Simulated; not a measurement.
# Timings for Cs2MgH4: PBEsol and r²SCAN

The system is a crystal of composition Cs2MgH4. A relaxation of cell and atoms at the r²SCAN+rVV10 level (7 atoms, 4×4×6 k mesh) took 37 s, on 4 threads of an Arm Neoverse V1. Every run below took under five minutes.

Starting cell: 7 atoms, space group Cmmm, edges of 7.071, 7.071 and 3.562 Å, angles of 90°, 90° and 101.6°, 24.92 Å³ per atom. Relaxation of cell and atoms, computed with an electronic-structure code. Further output: fields on a grid. Settings: plane waves to 500 eV with PAW; a 4×4×6 k mesh; no spin polarisation. r²SCAN+rVV10 took 37 s on 4 threads of an Arm Neoverse V1. Result: relaxed volume 25.49 Å³/atom, gap 1.49 eV.

Starting cell: 7 atoms, space group P1, edges of 6.953, 7.164 and 3.511 Å, angles of 90.8°, 90.4° and 102.3°, 24.41 Å³ per atom. Relaxation of cell and atoms, run with an electronic-structure code. Further output: fields on a grid. Settings: plane waves to 420 eV with PAW; a 4×4×6 k mesh; no spin polarisation. PBEsol took 2.3 min on 4 threads of an Arm Neoverse V1. Result: relaxed volume 24.57 Å³/atom, gap 2.22 eV.

The r²SCAN+rVV10 run was launched with `dft run input.yaml --threads 4 --pin off --max-ram 4608MiB --backend cpu --events-out ev --progress --plain --runs-dir out`.

Each time is the wall time of a single run on a host shared with other jobs, which makes it rough. The times of the program are those of a development build of December 2026. Gaps are read on the k mesh, which can miss the band edges. Results belong to these settings; their convergence is not shown here.
